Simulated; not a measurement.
# Timings for CH6NSbSi: PBE, CCSD(T) and more

CH6NSbSi (SMILES C=N[SiH2][SbH2]) has 10 atoms, and is taken here as neutral and with spin multiplicity 1. A run at the CCSD(T)/def2-TZVPP level (238 basis functions) needed 2.2 min, on 4 threads of an Arm Neoverse V2. Every run below took under five minutes.

Neighbour distances include: Si–Sb 2.59 Å, Si–N 1.74 Å, C–N 1.26 Å, Sb–H 1.71 Å. Single points, computed with an electronic-structure code. Settings: core potential. Each run used 4 threads of an Arm Neoverse V2.

| Method | Basis | Energy (hartree) | Correlation energy (hartree) | HOMO–LUMO gap (eV) | Dipole (D) | Wall time | Notes |
| --- | --- | --- | --- | --- | --- | --- | --- |
| PBE-D4 | def2-TZVPP (238 functions) | −625.97241 | – | 3.42 | 1.01 | 2.0 s | also forces |
| r²SCAN-D4 | def2-TZVPP (238 functions) | −626.25547 | – | 3.87 | 1.08 | 4.0 s | also forces |
| PBE0-D4 | def2-TZVPP (238 functions) | −626.01790 | – | 5.68 | – | 2.3 s |  |
| ωB97M-V | def2-TZVPP (238 functions) | −626.13249 | – | 9.93 | 1.15 | 10 s | also forces |
| ωB97X-V | def2-TZVPP (238 functions) | −626.14685 | – | 10.18 | – | 6.5 s |  |
| B2PLYP | def2-TZVPP (238 functions) | −625.83023 | – | – | – | 4.5 s | 11 frozen orbitals |
| MP2 | def2-QZVPP (446 functions) | −625.16715 | −1.11453 | – | – | 16 s | 11 frozen orbitals |
| CCSD(T) | def2-TZVPP (238 functions) | −624.94336 | −0.90595 | – | – | 2.2 min | 11 frozen orbitals |

On like hardware and at like settings, r²SCAN-D4/def2-TZVPP took about 2.0 times as long as PBE-D4/def2-TZVPP, and ωB97M-V/def2-TZVPP about 4.9 times. No ratio to PBE-D4/def2-TZVPP is drawn for the other higher levels, since the runs differ in settings.

The CCSD(T)/def2-TZVPP run was launched with `dft run in.yaml --threads 4 --pin off --events-out ev --progress --plain --max-ram 10444MiB`.

Times are wall-clock times, each measured once on a shared host, where other jobs can slow it. The program was a development build of December 2026, and later builds may differ in speed. Unless noted, its times include a search for a lower state from other starts. Results belong to these settings; their convergence is not shown here.
